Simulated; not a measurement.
# What HF and r²SCAN cost for C3H6OZn

C3H6OZn has 11 atoms, and is taken here as neutral and with spin multiplicity 1. A run at the r²SCAN-D4/def2-SVP level (117 basis functions) took 2.7 s, on 2 threads of an Arm Neoverse V1.

Neighbour distances include: Zn–O 2.28 Å, Zn–C 2.02 Å, C–O 1.39 Å, C–C 1.33 to 1.48 Å. Single points, computed with an electronic-structure code. Each run used 2 threads of an Arm Neoverse V1.
- r²SCAN-D4 (def2-SVP, 117 functions; no search from other starts): 2.7 s; energy −1971.97936 hartree
- HF (STO-3G, 44 functions): 1.6 s; energy −1946.66762 hartree

No ratio is drawn from the two times, since the runs differ in settings.

The r²SCAN-D4/def2-SVP run was launched with `dft run input.yaml --threads 2 --pin off --max-ram 4350MiB --events-out events.jsonl --progress --plain --runs-dir runs`.

Times are wall-clock times, each measured once on a shared host, where other jobs can slow it. The program was a development build of December 2026, and later builds may differ in speed. Unless noted, its times include a search for a lower state from other starts. The results hold for the settings shown, and need not be converged.
